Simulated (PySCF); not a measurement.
# How long does PBE0 take for C8H12?

C8H12 (SMILES C1CC1C12CCC1C2) has 20 atoms, and is taken here as neutral and with spin multiplicity 1. An NMR calculation at the PBE0/pcSseg-1 level (196 basis functions) needed 29 s in PySCF, on 1 thread of an Arm Neoverse V1.

Neighbour distances: C–C 1.48 to 1.54 Å, C–H 1.08 to 1.09 Å. NMR calculations, run with PySCF 2.14.0 (with in-house routines). Settings: density fitting. Each one ran with 1 thread of an Arm Neoverse V1.

| Method | Basis | Mean C shielding (ppm) | Mean H shielding (ppm) | HOMO–LUMO gap (eV) | Wall time | Notes |
| --- | --- | --- | --- | --- | --- | --- |
| BP86 | pcSseg-1 (196 functions) | 163.0 | 30.75 | 6.99 | 27 s | continuum solvent, acetone; also field gradients |
| revPBE | def2-SVP (172 functions) | 173.9 | 31.07 | 7.04 | 34 s |  |
| PBE0 | pcSseg-1 (196 functions) | 168.6 | 30.85 | 8.73 | 29 s | also field gradients |

No ratio to BP86/pcSseg-1 is drawn for PBE0/pcSseg-1, since the runs differ in settings.

Each time is the wall time of a single run on a shared host, where other jobs can slow it. Results belong to these settings; their convergence is not shown here.
